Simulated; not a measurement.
# Timings for CH5Ge2N: HF and r²SCAN

CH5Ge2N (SMILES C=[N+]=[Ge-][GeH3]) has 9 atoms, and is taken here as neutral and with spin multiplicity 1. A run at the r²SCAN-D4/def2-SVP level (117 basis functions) took 3.6 s, on 2 threads of an Intel Xeon at 2.5 GHz (Skylake/Cascade Lake). Every run below took under ten seconds.

Neighbour distances include: Ge–Ge 2.51 Å, Ge–N 1.73 Å, C–N 1.25 Å, Ge–H 1.51 to 1.52 Å. Single points, computed with an electronic-structure code. Each run used 2 threads of an Intel Xeon at 2.5 GHz (Skylake/Cascade Lake).
- r²SCAN-D4 (def2-SVP, 117 functions; no search from other starts): 3.6 s; energy −4249.17552 hartree, HOMO–LUMO gap 3.21 eV
- HF (STO-3G, 51 functions): 1.1 s; energy −4197.53176 hartree

No ratio is drawn from the two times, since the runs differ in settings.

The r²SCAN-D4/def2-SVP run was launched with `dft run input.yaml --threads 2 --pin off --max-ram 4350MiB --events-out events.jsonl --progress --plain --runs-dir runs`.

Each time is the wall time of a single run on a shared host, where other jobs can slow it. The program was a development build of December 2026, and later builds may differ in speed. Unless noted, its times include a search for a lower state from other starts. Results belong to these settings; their convergence is not shown here.
